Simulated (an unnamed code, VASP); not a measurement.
How long does r²SCAN take for AgSbCl6?

The system is a crystal of composition AgSbCl6. A relaxation of cell and atoms at the r²SCAN+rVV10 level (8 atoms, 4×4×4 k mesh) took 90 s in the unnamed code, on 4 threads of an Arm Neoverse V1.

Starting cell: 8 atoms, space group R-3, edges of 6.836 Å, angles of 109.7°, 30.48 Å³ per atom. Relaxation of cell and atoms, computed with the unnamed code. Further output: fields on a grid. Settings: plane waves to 500 eV with PAW; a 4×4×4 k mesh; no spin polarisation. r²SCAN+rVV10 took 90 s on 4 threads of an Arm Neoverse V1. Result: relaxed volume 27.02 Å³/atom, gap 1.62 eV.

Starting cell: 8 atoms, space group P1, edges of 6.946, 6.833 and 6.878 Å, angles of 54.2°, 55.5° and 55.3°, 25.49 Å³ per atom. Relaxation of cell and atoms, computed with VASP 6.6.1. Settings: plane waves to 500 eV with PAW (Ag, Cl, Sb); a 4×4×4 k mesh; no spin polarisation; PBEsol with 1 MPI rank on an AMD EPYC (Zen 5). Result: relaxed volume 25.19 Å³/atom, gap 0.81 eV.

The r²SCAN+rVV10 run was launched with:
    dft run input.yaml --threads 4 --pin off --max-ram 4608MiB --backend cpu --events-out ev --progress --plain --runs-dir out

Times are wall-clock times, each measured once on a shared host, where other jobs can slow it. The unnamed code was a development build of December 2026, and later builds may differ in speed. Gaps are read on the k mesh, which can miss the band edges. Results belong to these settings; their convergence is not shown here.
